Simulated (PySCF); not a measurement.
# What PBE and B3LYP cost for C2H9GeNSi

C2H9GeNSi (SMILES C=[CH][GeH2][NH][SiH3]) has 14 atoms, and is taken here as neutral and with spin multiplicity 1. An NMR calculation at the B3LYP/pcSseg-1 level (161 basis functions) needed 19 s in PySCF, on 1 thread of an Arm Neoverse V2.

Neighbour distances include: Ge–N 1.84 Å, Ge–C 1.94 Å, Si–N 1.73 Å, C–C 1.34 Å. NMR calculations, computed with PySCF 2.14.0 (with in-house routines). Settings: pcSseg-1 (161 functions); density fitting. Each run used 1 thread of an Arm Neoverse V2.

| Method | Mean C shielding (ppm) | Mean H shielding (ppm) | HOMO–LUMO gap (eV) | Wall time |
| --- | --- | --- | --- | --- |
| BP86 | 37.1 | 26.48 | 4.28 | 22 s |
| PBE | 37.3 | 26.42 | 4.26 | 22 s |
| B3LYP | 34.8 | 26.78 | 6.14 | 19 s |
| PBE0 | 40.1 | 26.58 | 6.58 | 16 s |
| WP04 | 30.2 | 27.38 | 5.68 | 19 s |

At the same numerical settings on the same kind of machine, PBE0 took about 0.72 times as long as PBE. A ratio under one can come from fewer iterations or a quieter host.

Times are wall-clock times, each measured once on a host shared with other jobs, which makes it rough. The results hold for the settings shown, and need not be converged.
